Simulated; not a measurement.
Y2AlGe4 at 2 levels of theory: results, times and hardware

The system is a crystal of composition Y2AlGe4. A run at the r²SCAN level (7 atoms, 6×6×6 k mesh) took 22 s, on 1 thread of an Arm Neoverse V2. Every run below took under a minute.

Starting cell: 7 atoms, space group P6/mmm, edges of 4.487, 4.487 and 8.298 Å, angles of 90°, 90° and 120°, 20.67 Å³ per atom. Relaxation of cell and atoms, computed with an electronic-structure code. Settings: plane waves to 420 eV with PAW; a 4×4×2 k mesh; no spin polarisation. PBE took 35 s on 1 thread of an Arm Neoverse V2. Result: relaxed volume 28.25 Å³/atom, no gap.

Another cell: 7 atoms, space group P6/mmm, edges of 5.910, 5.910 and 4.979 Å, angles of 90°, 90° and 120°, 21.51 Å³ per atom. Single point with forces and stress, run with an electronic-structure code. Settings: plane waves to 500 eV with PAW; a 6×6×6 k mesh; no spin polarisation. r²SCAN took 22 s on 1 thread of an Arm Neoverse V2. Result: no gap, pressure −1.4 GPa.

The r²SCAN run was launched with:
    dft run input.yaml --threads 1 --pin off --max-ram 2560MiB --backend cpu --events-out ev --progress --plain --runs-dir out

Times are wall-clock times, each measured once on a shared host, where other jobs can slow it. The program was a development build of December 2026, and later builds may differ in speed. Results belong to these settings; their convergence is not shown here.
